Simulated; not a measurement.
# The cost of calculations on CH5AlBF

CH5AlBF (SMILES FC[BH][AlH2]) has 9 atoms, and is taken here as neutral and with spin multiplicity 1. A geometry optimisation at the PBE0/def2-SVP level (85 basis functions) needed 64 s, on 1 thread of an Arm Neoverse V2. Every run below took under five minutes.

Neighbour distances at the start include: Al–B 2.02 Å, C–F 1.32 Å, B–C 1.58 Å, Al–H 1.59 to 1.67 Å. Geometry optimisations, run with an electronic-structure code.
- PBE-D4 (def2-SVP, 85 functions): 24 s on 2 threads of an AMD EPYC 7B13 (Zen 3); energy −407.63689 hartree, dipole 3.07 D
- CAM-B3LYP (cc-pVDZ, 85 functions): 43 s on 2 threads of an Intel Xeon 6975P-C (Granite Rapids); energy −408.11406 hartree, dipole 3.12 D
- PBE0 (def2-SVP, 85 functions): 64 s on 1 thread of an Arm Neoverse V2; energy −407.67283 hartree, dipole 3.08 D

No ratio to PBE-D4/def2-SVP is drawn for CAM-B3LYP/cc-pVDZ or PBE0/def2-SVP, since the runs differ in hardware and settings.

The PBE0/def2-SVP run was launched with `dft run input.yaml --threads 1 --pin off --max-ram 2048MiB --backend cpu --events-out ev --progress --plain --runs-dir out`.

Each time is the wall time of a single run on a shared host, where other jobs can slow it. The program was a development build of December 2026, and later builds may differ in speed. Unless noted, its times include a search for a lower state from other starts. Results belong to these settings; their convergence is not shown here.
